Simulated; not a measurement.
# How long does r²SCAN take for GaP?

The system is a crystal of composition GaP. A run at the r²SCAN level (12 atoms, 6×6×2 k mesh) took 8.8 s, on 4 threads of an Intel Xeon Platinum 8488C (Sapphire Rapids). Every run below took under five minutes.

Cell: 12 atoms, space group Cmcm, edges of 3.377, 3.377 and 13.335 Å, angles of 90°, 90° and 93.7°, 12.65 Å³ per atom. Single points with forces and stress, computed with an electronic-structure code. Settings: a 6×6×2 k mesh; no spin polarisation.

| Method | Basis | Gap (eV) | Pressure (GPa) | Largest force (eV/Å) | Wall time | Hardware |
| --- | --- | --- | --- | --- | --- | --- |
| LDA | PAW, 420 eV | none | 34.3 | 0.352 | 28 s | 1 thread, Intel Xeon at 2.5 GHz (Skylake/Cascade Lake) |
| PBE | PAW, 420 eV | none | 43.9 | 0.361 | 30 s | 1 thread, Intel Xeon at 2.5 GHz (Skylake/Cascade Lake) |
| r²SCAN | PAW, 500 eV | none | 41.9 | 0.262 | 8.8 s | 4 threads, Intel Xeon Platinum 8488C (Sapphire Rapids) |

No ratio to PBE is drawn for r²SCAN, since the runs differ in hardware and settings.

Starting cell: 4 atoms, space group Cmcm, edges of 5.564, 5.564 and 3.917 Å, angles of 90°, 90° and 138.5°, 20.09 Å³ per atom. Relaxation of cell and atoms, run with an electronic-structure code. Settings: plane waves to 500 eV with PAW; a 6×6×4 k mesh; no spin polarisation. r²SCAN took 3.9 min on 1 thread of an Arm Neoverse V2. Result: relaxed volume 18.90 Å³/atom, no gap.

The r²SCAN (single point) run was launched with `dft run input.yaml --threads 4 --pin off --max-ram 10240MiB --backend cpu --events-out ev --progress --plain --runs-dir out`.

Times are wall-clock times, each measured once on a host shared with other jobs, which makes it rough. The times of the program are those of a development build of December 2026. The results hold for the settings shown, and need not be converged.
